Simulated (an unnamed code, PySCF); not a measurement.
# How long does MP2 take for C2H2O2S?

C2H2O2S has 7 atoms, and is taken here with a charge of +1 and with spin multiplicity 2. A run at the MP2/ccECP-cc-pVTZ level (173 basis functions) finished in 2.2 min in PySCF, on 1 thread of an Arm Neoverse V2.

Neighbour distances include: C–S 1.74 to 1.90 Å, C–O 1.19 to 1.36 Å, C–C 1.46 Å, O–H 0.96 Å. Single point, run with PySCF 2.14.0. Settings: ccECP-cc-pVTZ (173 functions); unrestricted; core potential. MP2 took 2.2 min on 1 thread of an Arm Neoverse V2. Result: energy −54.21973 hartree, correlation energy −0.90580 hartree.

Another geometry was used too. Neighbour distances include: C–S 1.97 to 2.08 Å, C–O 1.09 to 1.43 Å, C–C 1.59 Å, O–H 1.13 Å. The geometry need not be a minimum. Single point with forces, computed with the unnamed code. Settings: def2-TZVPP (194 functions); unrestricted; density fitting; BLYP. Result: energy −625.61867 hartree.

The MP2/ccECP-cc-pVTZ run was launched with `OMP_NUM_THREADS=1 python calc.py`.

Each time is the wall time of a single run on a shared host, where other jobs can slow it. The unnamed code was a development build of December 2026. Results belong to these settings; their convergence is not shown here.
